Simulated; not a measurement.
# The cost of calculations on NH3Cl

NH3Cl has 5 atoms, and is taken here as neutral and with spin multiplicity 2. A run at the CCSDT(Q)/cc-pVDZ level (47 basis functions) needed 57 s, on 1 thread of an Intel Xeon 6975P-C (Granite Rapids).

Neighbour distances: N–H 1.01 to 1.11 Å. No bond of normal length joins NH3 and Cl, which come within 1.90 Å. The geometry need not be a minimum. Single points, computed with an electronic-structure code. Each run used 1 thread of an Intel Xeon 6975P-C (Granite Rapids).

| Method | Basis | Energy (hartree) | Correlation energy (hartree) | Wall time | Notes |
| --- | --- | --- | --- | --- | --- |
| PBE | cc-pVDZ (47 functions) | −516.44552 | – | 2.5 s | unrestricted |
| r²SCAN | cc-pVDZ (47 functions) | −516.64044 | – | 6.0 s | unrestricted |
| HF | cc-pVDZ (47 functions) | −515.64505 | – | 0.87 s | unrestricted |
| B3LYP | cc-pVDZ (47 functions) | −516.71906 | – | 1.4 s | unrestricted |
| PBE0 | cc-pVDZ (47 functions) | −516.48092 | – | 1.3 s | unrestricted |
| ωB97M-V | cc-pVDZ (47 functions) | −516.63363 | – | 5.5 s | unrestricted |
| B2PLYP | cc-pVDZ (47 functions) | −516.48763 | – | 2.6 s | 6 frozen orbitals; unrestricted |
| MP2 | def2-SVP (47 functions) | −515.75010 | −0.30378 | 2.0 s | 6 frozen orbitals; unrestricted; also forces |
| RPA@PBE | cc-pVDZ (47 functions) | −516.15895 | −0.55446 | 4.1 s | 6 frozen orbitals; unrestricted |
| MRCISD+Q(3,3) | cc-pVDZ (47 functions) | −515.98685 | – | 2.5 s | frozen core; restricted open-shell |
| CCSD(T) | cc-pVDZ (47 functions) | −515.99029 | −0.34524 | 11 s | 6 frozen orbitals; unrestricted |
| CCSDT(Q) | cc-pVDZ (47 functions) | −515.99160 | −0.34655 | 57 s | 6 frozen orbitals; unrestricted |

No ratio to PBE/cc-pVDZ is drawn for the higher levels, because of different settings or searches for a lower state. CCSDT(Q)/cc-pVDZ lies 1.31 millihartree below CCSD(T)/cc-pVDZ.

The CCSDT(Q)/cc-pVDZ run was launched with `dft run in.yaml --threads 1 --pin off --events-out ev --progress --plain --max-ram 2393MiB`.

Each time is the wall time of a single run on a host shared with other jobs, which makes it rough. The times of the program are those of a development build of December 2026. Unless noted, its times include a search for a lower state from other starts. Results belong to these settings; their convergence is not shown here.
